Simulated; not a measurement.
# The cost of calculations on Sn5Se3S2

The system is a crystal of composition Sn5Se3S2. A run at the r²SCAN level (10 atoms, 12×12×12 k mesh) needed 6.0 min, on 4 threads of an Intel Xeon Platinum 8488C (Sapphire Rapids). Every run below took under ten minutes.

Cell: 10 atoms, space group R-3m, edges of 17.418 Å, angles of 13.9°, 26.69 Å³ per atom. Single points with forces and stress, run with an electronic-structure code. Settings: no spin polarisation.

| Method | Basis | k mesh | Gap (eV) | Pressure (GPa) | Largest force (eV/Å) | Wall time | Hardware | Notes |
| --- | --- | --- | --- | --- | --- | --- | --- | --- |
| LDA | PAW, 420 eV | 12×12×12 | 0.24 | −4.3 | 0.003 | 4.9 min | 4 threads, Arm Neoverse V2 | also bands on a path, DOS, Bader charges, populations and fields on a grid |
| PBE | PAW, 420 eV | 6×6×6 | 0.26 | −0.2 | 0.019 | 9.2 s | 4 threads, Arm Neoverse V2 |  |
| r²SCAN | PAW, 500 eV | 12×12×12 | 0.18 | −1.1 | 0.020 | 6.0 min | 4 threads, Intel Xeon Platinum 8488C (Sapphire Rapids) | also bands on a path, DOS, Bader charges, populations and fields on a grid |

No ratio to PBE is drawn for r²SCAN, since the runs differ in hardware and settings.

The r²SCAN run was launched with `dft run input.yaml --threads 4 --pin off --max-ram 8192MiB --backend cpu --events-out ev --progress --plain --runs-dir out`.

Times are wall-clock times, each measured once on a host shared with other jobs, which makes it rough. The program was a development build of December 2026, and later builds may differ in speed. Gaps are read on the k mesh, which can miss the band edges. The results hold for the settings shown, and need not be converged.
